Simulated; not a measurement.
The cost of calculations on GaSiNH2ClF

GaSiNH2ClF (SMILES N[Si][Ga]([F])[Cl]) has 7 atoms, and is taken here as neutral and with spin multiplicity 1. A run at the r²SCAN-D4/def2-SVP level (106 basis functions) took 0.93 s, on 2 threads of an Intel Xeon 6975P-C (Granite Rapids). Every run below took under ten seconds.

Neighbour distances include: Ga–Cl 2.18 Å, Ga–Si 2.49 Å, Ga–F 1.82 Å, Si–N 1.70 Å. Single points, run with an electronic-structure code. Hardware for each run: 2 threads of an Intel Xeon 6975P-C (Granite Rapids).

Method     Basis                     Energy (hartree)  HOMO–LUMO gap (eV)  Wall time  Notes
r²SCAN-D4  def2-SVP (106 functions)  −2829.71473       2.40                0.93 s     no search from other starts
HF         STO-3G (48 functions)     −2794.05984       –                   0.34 s

No ratio is drawn from the two times, since the runs differ in settings.

The r²SCAN-D4/def2-SVP run was launched with:
    dft run input.yaml --threads 2 --pin off --max-ram 4350MiB --events-out events.jsonl --progress --plain --runs-dir runs

Each time is the wall time of a single run on a shared host, where other jobs can slow it. The program was a development build of December 2026, and later builds may differ in speed. Unless noted, its times include a search for a lower state from other starts. Results belong to these settings; their convergence is not shown here.
